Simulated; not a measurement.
# Timings for Al49O71: PBEsol and HSE06

The system is a supercell of composition Al49O71 with a charge of +2 per cell. A run at the HSE06 level (120 atoms, 1×1×1 shifted k mesh) took 42 s, on one NVIDIA GB200 GPU and 8 threads of an Arm Neoverse V2.

Cell: 120 atoms, edges of 9.548, 9.548 and 13.014 Å, angles of 90°, 90° and 120°, 8.56 Å³ per atom. Single point with forces, populations and analysis of states, computed with an electronic-structure code. Settings: plane waves to 420 eV with PAW; a 1×1×1 shifted k mesh; spin-polarised; symmetry off. HSE06 took 42 s on one NVIDIA GB200 GPU and 8 threads of an Arm Neoverse V2. Result: gap 2.11 eV, largest force 0.239 eV/Å, net moment 1.00 μB.

Starting cell: 120 atoms, edges of 9.548, 9.548 and 13.014 Å, angles of 90°, 90° and 120°, 8.56 Å³ per atom. Its atoms' positions may differ from those above. Relaxation of the atoms, computed with an electronic-structure code. Further output: populations. Settings: plane waves to 420 eV with PAW; a 1×1×1 shifted k mesh; spin-polarised; symmetry off. PBEsol took 19 s on one NVIDIA GB200 GPU and 8 threads of an Arm Neoverse V2. Result: gap 0.86 eV, net moment 1.00 μB.

The HSE06 run was launched with `dft run in.yaml --threads 8 --pin off --max-ram 118750MiB --runs-dir r --events-out ev --progress --plain --backend cuda --devices 0, --max-vram 170GiB`.

Times are wall-clock times, each measured once on a shared host, where other jobs can slow it. Other jobs may have used the GPU too. The program was a development build of December 2026, and later builds may differ in speed. With spin, its times can include a search for a lower state. Gaps lie between the cell's highest filled and lowest empty level on the k mesh. The 1×1×1 mesh is coarse, and a denser one would cost more. Results belong to these settings; their convergence is not shown here.
